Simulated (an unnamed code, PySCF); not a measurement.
# What CCSD(T) cost for C6H8BCl

C6H8BCl (SMILES ClBC1C=CC2CC12) has 16 atoms, and is taken here as neutral and with spin multiplicity 1. A run at the CCSD(T)/def2-SVP level (156 basis functions) took 46 s in the unnamed code, on 4 threads of an Arm Neoverse V1.

Neighbour distances include: B–Cl 1.76 Å, C–C 1.34 to 1.53 Å, B–C 1.57 Å, C–H 1.09 to 1.12 Å. Single points, computed with the unnamed code. Each run used 4 threads of an Arm Neoverse V1.
- MP2 (def2-TZVPP, 371 functions; 12 frozen orbitals): 14 s; energy −717.39467 hartree, correlation energy −1.26205 hartree
- CCSD(T) (def2-SVP, 156 functions; 12 frozen orbitals): 46 s; energy −716.83293 hartree, correlation energy −1.12985 hartree

No ratio is drawn from the two times, since the runs differ in settings.

Another geometry was used too. Neighbour distances include: B–Cl 1.75 Å, C–C 1.34 to 1.52 Å, B–C 1.56 Å, C–H 1.09 to 1.12 Å. NMR calculation, computed with PySCF 2.14.0 (with in-house routines). Settings: pcSseg-1 (183 functions); density fitting; OLYP. Result: mean C shielding 116.3 ppm, mean H shielding 28.13 ppm, HOMO–LUMO gap 3.50 eV.

Another geometry was used too. Neighbour distances include: B–Cl 1.69 Å, C–C 1.33 to 1.52 Å, B–C 1.59 Å, C–H 1.08 to 1.10 Å. Single point, computed with the unnamed code. Settings: def2-SVP (156 functions); no search from other starts. r²SCAN-D4 took 2.7 s on 4 threads of an Arm Neoverse V1. Result: energy −717.96545 hartree.

The CCSD(T)/def2-SVP run was launched with `dft run input.yaml --threads 4 --pin off --max-ram 7830MiB --events-out events.jsonl --progress --plain --runs-dir runs`.

Each time is the wall time of a single run on a shared host, where other jobs can slow it. The unnamed code was a development build of December 2026, and later builds may differ in speed. Unless noted, its times include a search for a lower state from other starts. Results belong to these settings; their convergence is not shown here.
